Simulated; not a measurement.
# What HF and r²SCAN cost for CuSi2HCl

CuSi2HCl (SMILES Cl[SiH]=[Si+][Cu]) has 5 atoms, and is taken here with a charge of +1 and with spin multiplicity 1. A run at the r²SCAN-D4/def2-SVP level (90 basis functions) needed 1.9 s, on 2 threads of an Intel Xeon Platinum 8259CL (Cascade Lake). Every run below took under ten seconds.

Neighbour distances: Cu–Si 2.31 Å, Si–Cl 2.02 Å, Si–Si 2.27 Å, Si–H 1.47 Å. Single points, computed with an electronic-structure code. Hardware for each run: 2 threads of an Intel Xeon Platinum 8259CL (Cascade Lake).

| Method | Basis | Energy (hartree) | HOMO–LUMO gap (eV) | Wall time | Notes |
| --- | --- | --- | --- | --- | --- |
| r²SCAN-D4 | def2-SVP (90 functions) | −2679.35235 | 1.10 | 1.9 s | no search from other starts |
| HF | STO-3G (46 functions) | −2646.44398 | – | 3.6 s |  |

No cost ratio is given, since the runs differ in settings.

The r²SCAN-D4/def2-SVP run was launched with `dft run input.yaml --threads 2 --pin off --max-ram 4350MiB --events-out events.jsonl --progress --plain --runs-dir runs`.

Times are wall-clock times, each measured once on a host shared with other jobs, which makes it rough. The times of the program are those of a development build of December 2026. Unless noted, its times include a search for a lower state from other starts. The results hold for the settings shown, and need not be converged.
